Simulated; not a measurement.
# C3H5CuN2O at 8 levels of theory: results, times and hardware

C3H5CuN2O has 12 atoms, and is taken here as neutral and with spin multiplicity 1. A run at the CCSD(T)/def2-SVP level (140 basis functions) finished in 19 s, on 4 threads of an Intel Xeon Platinum 8223CL, building on an earlier run. Every run below took under a minute.

Neighbour distances include: Cu–O 1.77 Å, Cu–C 1.84 Å, C–N 1.37 to 1.38 Å, C–C 1.36 Å. Single points, computed with an electronic-structure code. Settings: no search from other starts; started from an earlier run. Each run used 4 threads of an Intel Xeon Platinum 8223CL.

| Method | Basis | Energy (hartree) | Correlation energy (hartree) | HOMO–LUMO gap (eV) | Wall time | Notes |
| --- | --- | --- | --- | --- | --- | --- |
| LDA | def2-TZVP (261 functions) | −1937.50812 | – | 2.92 | 1.7 s |  |
| BLYP-D4 | def2-TZVP (261 functions) | −1942.76753 | – | 2.94 | 2.7 s |  |
| r²SCAN-D4 | def2-TZVP (261 functions) | −1942.55946 | – | 3.27 | 4.4 s |  |
| PBE0-D4 | def2-TZVP (261 functions) | −1942.14237 | – | 5.17 | 4.5 s |  |
| r²SCAN0-D4 | def2-TZVP (261 functions) | −1942.45047 | – | 5.44 | 6.0 s |  |
| MP2 | def2-TZVP (261 functions) | −1940.90069 | −1.59562 | – | 5.5 s | 15 frozen orbitals |
| RPA@PBE | def2-TZVP (261 functions) | −1941.47782 | −2.28726 | – | 6.5 s | 15 frozen orbitals |
| CCSD(T) | def2-SVP (140 functions) | −1940.01821 | −1.29333 | – | 19 s | 15 frozen orbitals |

No ratio to LDA/def2-TZVP is drawn for the higher levels, because of different settings or a start from an earlier run.

The CCSD(T)/def2-SVP run was launched with `dft run in.yaml --threads 4 --pin off --events-out ev --progress --plain --max-ram 8704MiB`.

Each time is the wall time of a single run on a shared host, where other jobs can slow it. The times of the program are those of a development build of December 2026. Results belong to these settings; their convergence is not shown here.
